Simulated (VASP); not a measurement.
# The cost of calculations on LiSrBr3

The system is a crystal of composition LiSrBr3. A run at the r²SCAN level (10 atoms, 6×4×4 k mesh) took 47 min in VASP, with 1 MPI rank on an Intel Xeon (Emerald Rapids).

Cell: 10 atoms, space group Pmc2_1, edges of 4.401, 8.638 and 8.210 Å, angles of 90°, 31.21 Å³ per atom. Single points with forces and stress, computed with VASP 6.6.1. Settings: a 6×4×4 k mesh; no spin polarisation. Hardware for each run: 1 MPI rank on an Intel Xeon (Emerald Rapids).
- PBE (plane waves to 520 eV with PAW (Br, Li_sv, Sr_sv)): 9.7 min; gap 4.26 eV, largest force 0.017 eV/Å
- r²SCAN (plane waves to 830 eV with PAW (Br, Li_sv, Sr_sv)): 47 min; gap 4.87 eV, pressure −0.5 GPa, largest force 0.028 eV/Å

No cost ratio is given, since the runs differ in settings. The time of r²SCAN includes a first step with PBE, which took 14 min.

Each step of the r²SCAN run was launched with `mpirun -np 1 vasp_std > vasp.out`.

Each time is the wall time of a single run on a shared host, where other jobs can slow it. Gaps are read on the k mesh, which can miss the band edges. Results belong to these settings; their convergence is not shown here.
